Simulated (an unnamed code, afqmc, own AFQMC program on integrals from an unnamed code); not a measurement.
How long does CCSD(T) take for Ge2Si3H9?

Ge2Si3H9 has 14 atoms, and is taken here as neutral and with spin multiplicity 2. A run at the CCSD(T)/def2-TZVPP level (348 basis functions) needed 23 s in the unnamed code, on one NVIDIA H100 GPU and 1 thread of an AMD EPYC 7R13 (Zen 3).

Neighbour distances include: Ge–Ge 2.45 Å, Ge–Si 2.39 to 2.40 Å, Si–Si 2.34 to 2.36 Å, Ge–H 1.54 Å. Single points, run with the unnamed code. Settings: unrestricted. Hardware for each run: one NVIDIA H100 GPU and 1 thread of an AMD EPYC 7R13 (Zen 3).

Method   Basis                       Energy (hartree)  Correlation energy (hartree)  Wall time  Notes
PBE      def2-TZVP (261 functions)   −5026.81655       –                             2.2 s
r²SCAN   def2-TZVP (261 functions)   −5027.81355       –                             2.9 s
B3LYP    def2-TZVP (261 functions)   −5028.06288       –                             2.7 s
PBE0     def2-TZVP (261 functions)   −5027.01941       –                             2.7 s
ωB97M-V  def2-TZVP (261 functions)   −5027.57802       –                             9.5 s
B2PLYP   def2-TZVP (261 functions)   −5026.68899       –                             5.0 s      43 frozen orbitals
MP2      def2-QZVPP (658 functions)  −5023.52068       −0.62335                      9.0 s      43 frozen orbitals
CCSD(T)  def2-TZVPP (348 functions)  −5023.48937       −0.70127                      23 s       43 frozen orbitals

No ratio to PBE/def2-TZVP is drawn for the higher levels, because of different settings or searches for a lower state.

The geometry is the same as above. Single point, computed with afqmc (an in-house AFQMC program). Settings: def2-SVP (163 functions); unrestricted; 29 correlated electrons; integrals made beforehand. AFQMC/CISD (phaseless, with the CISD trial state; statistical error 0.33 millihartree) result: energy −5022.53610 hartree.

The CCSD(T)/def2-TZVPP run was launched with:
    dft run in.yaml --threads 1 --pin off --events-out ev --progress --plain --max-ram 16896MiB --backend cuda --devices 0, --max-vram 18GiB

Times are wall-clock times, each measured once on a shared host, where other jobs can slow it. Other jobs may have used the GPU too. The times of the unnamed code are those of a development build of December 2026. Unless noted, its times include a search for a lower state from other starts. The results hold for the settings shown, and need not be converged.
